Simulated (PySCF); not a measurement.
How long does B2PLYP take for InH2S2Br?

InH2S2Br (SMILES [SH][In]([SH])[Br]) has 6 atoms, and is taken here as neutral and with spin multiplicity 1. A run at the B2PLYP/3-21G level (83 basis functions) finished in 25 s in PySCF, on 1 thread of an Intel Xeon at 2.7 GHz. Every run below took under five minutes.

Neighbour distances: In–Br 2.46 Å, In–S 2.36 to 2.37 Å, S–H 1.34 Å. Single points, computed with PySCF 2.14.0. Each run used 1 thread of an Intel Xeon at 2.7 GHz.

Method     Basis                     Energy (hartree)  HOMO–LUMO gap (eV)  Dipole (D)  Wall time  Notes
PBE        def2-SVP (104 functions)  −3560.70201       3.64                1.46        69 s       core potential; also forces
HF         def2-SVP (104 functions)  −3557.41954       11.92               1.53        26 s       core potential; also forces
CAM-B3LYP  def2-SVP (104 functions)  −3561.54985       8.00                1.49        96 s       core potential; also forces
PBE0       def2-SVP (104 functions)  −3560.86126       5.72                1.50        60 s       core potential; also forces
B2PLYP     3-21G (83 functions)      −9071.30367       –                   –           25 s       37 frozen orbitals

With matching settings and hardware, PBE0/def2-SVP took about 0.87 times as long as PBE/def2-SVP. A ratio under one can come from fewer iterations or a quieter host. No ratio to PBE/def2-SVP is drawn for B2PLYP/3-21G, since the runs differ in settings.

The B2PLYP/3-21G run was launched with:
    OMP_NUM_THREADS=1 python input.py

Times are wall-clock times, each measured once on a host shared with other jobs, which makes it rough. Results belong to these settings; their convergence is not shown here.
